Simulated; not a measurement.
# The cost of calculations on CH7NSi2

CH7NSi2 has 11 atoms, and is taken here with a charge of +1 and with spin multiplicity 2. A run at the r²SCAN-D4/def2-TZVPP level (244 basis functions) needed 20 s, on 2 threads of an Arm Neoverse V2. Every run below took under a minute.

Neighbour distances include: Si–Si 2.33 Å, Si–N 1.73 Å, Si–C 1.92 Å, C–N 1.47 Å. Single points, run with an electronic-structure code. Settings: unrestricted. Each one ran with 2 threads of an Arm Neoverse V2.
- r²SCAN-D4 (def2-TZVPP, 244 functions): 20 s; energy −675.67197 hartree
- ωB97X (6-31G*, 78 functions; also forces): 11 s; energy −675.64463 hartree

No cost ratio is given, since the runs differ in settings.

The r²SCAN-D4/def2-TZVPP run was launched with `dft run in.yaml --threads 2 --pin off --events-out ev --progress --plain --max-ram 4352MiB`.

Each time is the wall time of a single run on a shared host, where other jobs can slow it. The program was a development build of December 2026, and later builds may differ in speed. Unless noted, its times include a search for a lower state from other starts. Results belong to these settings; their convergence is not shown here.
